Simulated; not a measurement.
# C2HGeSi: results and run times by method

C2HGeSi (SMILES [Si]#C[C]#[GeH]) has 5 atoms, and is taken here as neutral and with spin multiplicity 2. A run at the r²SCAN-D4/def2-SVP level (83 basis functions) finished in 2.4 s, on 1 thread of an Intel Xeon 6975P-C (Granite Rapids).

Neighbour distances: Ge–C 1.91 Å, Si–C 1.80 Å, C–C 1.24 Å, Ge–H 1.64 Å. Single points, run with an electronic-structure code. Settings: unrestricted. Each one ran with 1 thread of an Intel Xeon 6975P-C (Granite Rapids).

| Method | Basis | Energy (hartree) | Wall time | Notes |
| --- | --- | --- | --- | --- |
| r²SCAN-D4 | def2-SVP (83 functions) | −2442.66518 | 2.4 s | no search from other starts |
| HF | STO-3G (38 functions) | −2412.55738 | 1.2 s |  |

No ratio is drawn from the two times, since the runs differ in settings. ⟨S²⟩ of the unrestricted determinant reaches 1.07, against 0.75 for a pure spin state.

The r²SCAN-D4/def2-SVP run was launched with `dft run input.yaml --threads 1 --pin off --max-ram 2610MiB --events-out events.jsonl --progress --plain --runs-dir runs`.

Each time is the wall time of a single run on a shared host, where other jobs can slow it. The times of the program are those of a development build of December 2026. Unless noted, its times include a search for a lower state from other starts. The results hold for the settings shown, and need not be converged.
